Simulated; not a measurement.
# What PBE and HSE06 cost for Ga64P64N

The system is a supercell of composition Ga64P64N with a charge of +1 per cell. A run at the HSE06 level (129 atoms, 1×1×1 shifted k mesh) needed 2.3 min, on one NVIDIA H100 GPU and 4 threads of an AMD EPYC 7R13 (Zen 3), building on an earlier run.

Cell: 129 atoms, edges of 15.420 Å, angles of 60°, 20.10 Å³ per atom. Single points with forces, computed with an electronic-structure code. Settings: no spin polarisation. Hardware for each run: one NVIDIA H100 GPU and 4 threads of an AMD EPYC 7R13 (Zen 3).

| Method | Basis | k mesh | Gap (eV) | Largest force (eV/Å) | Wall time | Notes |
| --- | --- | --- | --- | --- | --- | --- |
| PBE | PAW (an earlier set), 420 eV | 2×2×2 shifted | 0.17 | 0.181 | 50 s | started from an earlier run; also populations and analysis of states |
| r²SCAN | PAW (an earlier set), 500 eV | 2×2×2 shifted | 0.27 | 0.574 | 24 s |  |
| HSE06 | PAW (an earlier set), 420 eV | 1×1×1 shifted | 0.67 | 1.025 | 2.3 min | started from an earlier run; also populations and analysis of states |

No ratio to PBE is drawn for r²SCAN or HSE06, since the runs differ in settings.

Each time is the wall time of a single run on a host shared with other jobs, which makes it rough. Other jobs may have used the GPU too. The times of the program are those of a development build of December 2026. Gaps lie between the cell's highest filled and lowest empty level on the k mesh. The results hold for the settings shown, and need not be converged.
